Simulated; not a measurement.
# The cost of calculations on Sr3

Sr3 has 3 atoms, and is taken here with a charge of +1 and with spin multiplicity 2. A run at the CCSD(T)/def2-TZVPP level (120 basis functions) needed 23 s, on 4 threads of an Arm Neoverse V1, building on an earlier run. Every run below took under a minute.

Neighbour distances: Sr–Sr 4.27 to 4.28 Å. Single points, run with an electronic-structure code. Settings: unrestricted; core potential. Each one ran with 4 threads of an Arm Neoverse V1.

| Method | Basis | Energy (hartree) | Correlation energy (hartree) | Wall time | Notes |
| --- | --- | --- | --- | --- | --- |
| PBE | def2-TZVP (99 functions) | −91.91189 | – | 4.8 s | no search from other starts; started from an earlier run |
| r²SCAN | def2-TZVP (99 functions) | −91.93540 | – | 18 s | no search from other starts; started from an earlier run |
| PBE0 | def2-TZVP (99 functions) | −91.89113 | – | 26 s |  |
| CCSD(T) | def2-TZVPP (120 functions) | −91.56794 | −0.66583 | 23 s | no frozen orbitals; no search from other starts; started from an earlier run |

No ratio to PBE/def2-TZVP is drawn for r²SCAN/def2-TZVP, PBE0/def2-TZVP or CCSD(T)/def2-TZVPP, because of different settings or a start from an earlier run. ⟨S²⟩ of the unrestricted determinant reaches 1.48, against 0.75 for a pure spin state. The T1 diagnostic reaches 0.062, so coupled cluster is less dependable here than usual.

The CCSD(T)/def2-TZVPP run was launched with `dft run in.yaml --threads 4 --pin off --events-out ev --progress --plain --max-ram 3916MiB`.

Each time is the wall time of a single run on a shared host, where other jobs can slow it. The program was a development build of December 2026, and later builds may differ in speed. Unless noted, its times include a search for a lower state from other starts. The results hold for the settings shown, and need not be converged.
